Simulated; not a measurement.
# How long does CCSD(T) take for CFSTe?

CFSTe (SMILES FC(=S)[Te-]) has 4 atoms, and is taken here with a charge of −1 and with spin multiplicity 1. A run at the CCSD(T)/def2-SVPD level (105 basis functions) needed 36 s, on 1 thread of an Intel Xeon at 2.5 GHz (Skylake/Cascade Lake). Every run below took under a minute.

Neighbour distances: C–Te 2.07 Å, C–S 1.65 Å, C–F 1.38 Å. Single points, computed with an electronic-structure code. Settings: core potential. Each run used 1 thread of an Intel Xeon at 2.5 GHz (Skylake/Cascade Lake).

| Method | Basis | Energy (hartree) | Correlation energy (hartree) | HOMO–LUMO gap (eV) | Wall time | Notes |
| --- | --- | --- | --- | --- | --- | --- |
| PBE0 | def2-TZVPD (182 functions) | −804.03097 | – | 3.60 | 22 s | also forces |
| MP2 | def2-TZVPPD (187 functions) | −802.99148 | −1.05155 | – | 23 s | 11 frozen orbitals |
| CCSD(T) | def2-SVPD (105 functions) | −802.27872 | −0.64468 | – | 36 s | 11 frozen orbitals |

No ratio to PBE0/def2-TZVPD is drawn for MP2/def2-TZVPPD or CCSD(T)/def2-SVPD, since the runs differ in settings.

Another geometry was used too. Neighbour distances: C–Te 2.00 Å, C–S 1.65 Å, C–F 1.40 Å. Single point, run with an electronic-structure code. Settings: def2-SVPD (105 functions); no search from other starts; core potential. r²SCAN-D4 took 10 s on 1 thread of an Intel Xeon at 2.5 GHz (Skylake/Cascade Lake). Result: energy −804.01814 hartree.

A busy host probably lengthened the run of r²SCAN-D4.

The CCSD(T)/def2-SVPD run was launched with `dft run input.yaml --threads 1 --pin off --max-ram 2610MiB --events-out events.jsonl --progress --plain --runs-dir runs`.

Each time is the wall time of a single run on a shared host, where other jobs can slow it. The program was a development build of December 2026, and later builds may differ in speed. Unless noted, its times include a search for a lower state from other starts. Results belong to these settings; their convergence is not shown here.
